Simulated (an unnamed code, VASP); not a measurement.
# The cost of calculations on Cd2SeO

The system is a crystal of composition Cd2SeO. A run at the HSE06 level (4 atoms, 4×4×4 k mesh) took 66 s in the unnamed code, on 2 threads of an Intel Xeon 6975P-C (Granite Rapids).

Cell: 4 atoms, space group P-4m2, edges of 4.017, 4.017 and 5.361 Å, angles of 90°, 21.63 Å³ per atom. Single points with forces and stress, run with the unnamed code. Settings: no spin polarisation.
- PBE (plane waves to 420 eV with PAW; 4×4×4 mesh; also fields on a grid): 2.9 s on 4 threads of an Arm Neoverse N1; no gap, pressure 2.4 GPa, largest force 0.080 eV/Å
- r²SCAN (plane waves to 500 eV with PAW; 6×6×6 mesh; also bands on a path): 7.4 s on 2 threads of an Intel Xeon 6975P-C (Granite Rapids); no gap, pressure 0.0 GPa, largest force 0.009 eV/Å
- HSE06 (plane waves to 420 eV with PAW; 4×4×4 mesh; also bands on a path and fields on a grid): 66 s on 2 threads of an Intel Xeon 6975P-C (Granite Rapids); gap 0.40 eV, pressure 0.3 GPa, largest force 0.117 eV/Å

No ratio to PBE is drawn for r²SCAN or HSE06, since the runs differ in hardware and settings. HSE06 gives a gap of 0.40 eV where PBE gives none.

Starting cell: 4 atoms, space group P-4m2, edges of 4.027, 4.027 and 5.539 Å, angles of 90°, 22.46 Å³ per atom. Relaxation of cell and atoms, run with VASP 6.6.1. Settings: plane waves to 660 eV with PAW (Cd, O, Se); a 6×6×4 k mesh; no spin polarisation; r²SCAN. Result: relaxed volume 21.79 Å³/atom, no gap.

r²SCAN includes a first relaxation with PBE.

The HSE06 run was launched with `dft run input.yaml --threads 2 --pin off --max-ram 2211MiB --backend cpu --events-out ev --progress --plain --runs-dir out`.

Each time is the wall time of a single run on a host shared with other jobs, which makes it rough. The unnamed code was a development build of December 2026, and later builds may differ in speed. Gaps are read on the k mesh, which can miss the band edges. The results hold for the settings shown, and need not be converged.
